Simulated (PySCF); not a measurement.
# How long does ωB97X take for C2O4Tm?

C2O4Tm has 7 atoms, and is taken here with a charge of +1 and with spin multiplicity 1. A run at the ωB97X level (117 basis functions) finished in 9.3 s in PySCF, on 2 threads of an Arm Neoverse V1, building on an earlier run. Every run below took under a minute.

Neighbour distances: Tm–O 1.96 Å, Tm–C 2.92 Å, C–O 1.18 to 1.38 Å, C–C 1.57 Å. Single points with forces, computed with PySCF 2.14.0. Settings: Tm lcecp-1-SVP with ECP58, O def2-SVP, C def2-SVP (117 functions); density fitting; 12 f electrons in the core, outside the multiplicity; started from an earlier run. Each run used 2 threads of an Arm Neoverse V1.
- M06-L: 11 s; energy −415.46600 hartree, HOMO–LUMO gap 2.87 eV
- ωB97X: 9.3 s; energy −415.39714 hartree, HOMO–LUMO gap 8.25 eV

No cost ratio is given, because of a start from an earlier run.

The ωB97X run was launched with `OMP_NUM_THREADS=2 python run.py`.

Each time is the wall time of a single run on a shared host, where other jobs can slow it. Results belong to these settings; their convergence is not shown here.
